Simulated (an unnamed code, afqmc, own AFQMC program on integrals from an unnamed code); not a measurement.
MoNH2: results and run times by method

MoNH2 has 4 atoms, and is taken here with a charge of +1 and with spin multiplicity 1. A run at the CCSDT(Q)/def2-TZVPP level (115 basis functions) took 50 s in the unnamed code, on one NVIDIA H100 GPU and 2 threads of an AMD EPYC 7R13 (Zen 3).

Neighbour distances: Mo–N 1.85 Å, N–H 1.02 Å. Single points, run with the unnamed code. Settings: core potential.

Method    Basis                       Energy (hartree)  Correlation energy (hartree)  Wall time  Hardware                                            Notes
PBE       def2-TZVPP (115 functions)  −123.77821        –                             23 s       1 × NVIDIA H100 + 2 threads, AMD EPYC 7R13 (Zen 3)  unrestricted
revPBE    def2-TZVPP (115 functions)  −123.86872        –                             21 s       1 × NVIDIA H100 + 2 threads, AMD EPYC 7R13 (Zen 3)  unrestricted
r²SCAN    def2-TZVPP (115 functions)  −123.82689        –                             23 s       1 × NVIDIA H100 + 2 threads, AMD EPYC 7R13 (Zen 3)  unrestricted
HF        def2-TZVPP (115 functions)  −122.88696        –                             35 s       1 thread, AMD EPYC 7R13 (Zen 3)                     unrestricted
B3LYP     def2-TZVPP (115 functions)  −123.84728        –                             41 s       1 × NVIDIA H100 + 2 threads, AMD EPYC 7R13 (Zen 3)  unrestricted
PBE0      def2-TZVPP (115 functions)  −123.74569        –                             27 s       1 × NVIDIA H100 + 2 threads, AMD EPYC 7R13 (Zen 3)  unrestricted
ωB97M-V   def2-TZVPP (115 functions)  −123.69941        –                             66 s       1 × NVIDIA H100 + 2 threads, AMD EPYC 7R13 (Zen 3)  unrestricted
B2PLYP    def2-TZVPP (115 functions)  −123.60135        –                             56 s       1 × NVIDIA H100 + 2 threads, AMD EPYC 7R13 (Zen 3)  5 frozen orbitals; unrestricted
MP2       def2-QZVPP (198 functions)  −123.21328        −0.36774                      53 s       1 thread, Arm Neoverse V2                           5 frozen orbitals
RPA@PBE   def2-TZVPP (115 functions)  −123.42888        −0.58143                      12 s       1 × NVIDIA H100 + 2 threads, AMD EPYC 7R13 (Zen 3)  5 frozen orbitals; unrestricted
CCSD(T)   def2-TZVPP (115 functions)  −123.22071        −0.37975                      66 s       1 thread, AMD EPYC 7R13 (Zen 3)                     5 frozen orbitals
CCSD(T)   def2-QZVPP (198 functions)  −123.24554        −0.40001                      85 s       1 × NVIDIA H100 + 1 thread, AMD EPYC 7R13 (Zen 3)   5 frozen orbitals
CCSDT(Q)  def2-TZVPP (115 functions)  −123.22436        −0.38340                      50 s       1 × NVIDIA H100 + 2 threads, AMD EPYC 7R13 (Zen 3)  5 frozen orbitals

No ratio to PBE/def2-TZVPP is drawn for the higher levels, because of different hardware or settings or searches for a lower state. ⟨S²⟩ of the unrestricted determinant reaches 1.97, against 0.00 for a pure spin state. CCSDT(Q)/def2-TZVPP lies 3.65 millihartree below CCSD(T)/def2-TZVPP.

The geometry is the same as above. Single point, computed with afqmc (an in-house AFQMC program). Settings: def2-TZVP (83 functions); 12 correlated electrons; integrals made beforehand. AFQMC/HF (phaseless, with the HF trial state; statistical error 2.12 millihartree) result: energy −123.20236 hartree.

The CCSDT(Q)/def2-TZVPP run was launched with:
    dft run in.yaml --threads 2 --pin off --events-out ev --progress --plain --max-ram 15360MiB --backend cuda --devices 0, --max-vram 18GiB

Each time is the wall time of a single run on a host shared with other jobs, which makes it rough. Other jobs may have used the GPU too. The unnamed code was a development build of December 2026, and later builds may differ in speed. Unless noted, its times include a search for a lower state from other starts. Results belong to these settings; their convergence is not shown here.
